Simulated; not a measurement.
# H4SO5 at 2 levels of theory: results, times and hardware

The system is a periodic cell of composition H4SO5. A run at the r²SCAN level (40 atoms, 4×4×3 k mesh) finished in 4.1 min, on 1 thread of an Arm Neoverse V1.

Starting cell: 40 atoms, space group P2_1/c, edges of 7.099, 6.943 and 8.019 Å, angles of 90°, 107.3° and 90°, 9.43 Å³ per atom. Relaxation of the atoms, run with an electronic-structure code. Further output: populations and field gradients. Settings: plane waves to 420 eV with PAW; a 4×4×3 k mesh; no spin polarisation. PBE took 8.1 min on 1 thread of an Arm Neoverse V1. Result: gap 5.94 eV.

Cell: 40 atoms, space group P2_1/c, edges of 7.099, 6.943 and 8.019 Å, angles of 90°, 107.3° and 90°, 9.43 Å³ per atom. Single point with forces, stress, populations and field gradients, computed with an electronic-structure code. Settings: plane waves to 500 eV with PAW; a 4×4×3 k mesh; no spin polarisation. r²SCAN took 4.1 min on 1 thread of an Arm Neoverse V1. Result: gap 6.54 eV, pressure −2.5 GPa, largest force 0.745 eV/Å.

The forces show that the atoms are well away from equilibrium.

The r²SCAN run was launched with `dft run input.yaml --threads 1 --pin off --max-ram 3072MiB --backend cpu --events-out ev --progress --plain --runs-dir out`.

Each time is the wall time of a single run on a host shared with other jobs, which makes it rough. The program was a development build of December 2026, and later builds may differ in speed. Gaps are read on the k mesh, which can miss the band edges. The results hold for the settings shown, and need not be converged.
